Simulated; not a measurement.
# What r²SCAN and CCSD(T) cost for Si3H7OBr

Si3H7OBr (SMILES O[SiH2][SiH]([SiH3])Br) has 12 atoms, and is taken here as neutral and with spin multiplicity 1. A run at the CCSD(T)/def2-SVP level (135 basis functions) needed 78 s, on 2 threads of an AMD EPYC (Zen 3). Every run below took under five minutes.

Neighbour distances include: Si–Br 2.29 Å, Si–Si 2.35 to 2.36 Å, Si–O 1.67 Å, Si–H 1.49 Å. Single points, run with an electronic-structure code. Each run used 2 threads of an AMD EPYC (Zen 3).
- MP2 (def2-TZVPP, 303 functions; 25 frozen orbitals): 36 s; energy −3519.19941 hartree, correlation energy −0.88805 hartree
- CCSD(T) (def2-SVP, 135 functions; 25 frozen orbitals): 78 s; energy −3518.37749 hartree, correlation energy −0.79416 hartree

No cost ratio is given, since the runs differ in settings.

Another geometry was used too. Neighbour distances include: Si–Br 2.28 Å, Si–Si 2.32 to 2.33 Å, Si–O 1.62 Å, Si–H 1.46 to 1.47 Å. Single point, computed with an electronic-structure code. Settings: def2-SVP (135 functions); no search from other starts. r²SCAN-D4 took 8.1 s on 2 threads of an AMD EPYC (Zen 3). Result: energy −3521.36744 hartree, HOMO–LUMO gap 4.90 eV.

The CCSD(T)/def2-SVP run was launched with `dft run input.yaml --threads 2 --pin off --max-ram 5220MiB --events-out events.jsonl --progress --plain --runs-dir runs`.

Times are wall-clock times, each measured once on a shared host, where other jobs can slow it. The program was a development build of December 2026, and later builds may differ in speed. Unless noted, its times include a search for a lower state from other starts. The results hold for the settings shown, and need not be converged.
